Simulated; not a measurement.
# What PBE and CCSD(T) cost for CH5AlN

CH5AlN (SMILES [CH3][AlH][NH]) has 8 atoms, and is taken here as neutral and with spin multiplicity 2. A run at the CCSD(T)/def2-TZVPP level (174 basis functions) finished in 4.3 min, on 2 threads of an AMD EPYC 7571. Every run below took under five minutes.

Neighbour distances include: Al–N 1.77 Å, Al–C 1.95 Å, Al–H 1.59 Å, N–H 1.01 Å. Single points, run with an electronic-structure code. Settings: def2-TZVPP (174 functions); unrestricted. Hardware for each run: 2 threads of an AMD EPYC 7571.
- PBE-D4: 14 s; energy −338.03027 hartree
- r²SCAN-D4: 27 s; energy −338.21388 hartree
- B3LYP-D4: 16 s; energy −338.33329 hartree
- PBE0-D4: 16 s; energy −338.06534 hartree
- ωB97M-V: 76 s; energy −338.22591 hartree
- CCSD(T) (7 frozen orbitals): 4.3 min; energy −337.65929 hartree, correlation energy −0.48657 hartree

No ratio to PBE-D4 is drawn for the higher levels, because of different settings or searches for a lower state.

The CCSD(T) run was launched with `dft run in.yaml --threads 2 --pin off --events-out ev --progress --plain --max-ram 4352MiB`.

Times are wall-clock times, each measured once on a shared host, where other jobs can slow it. The program was a development build of December 2026, and later builds may differ in speed. Unless noted, its times include a search for a lower state from other starts. Results belong to these settings; their convergence is not shown here.
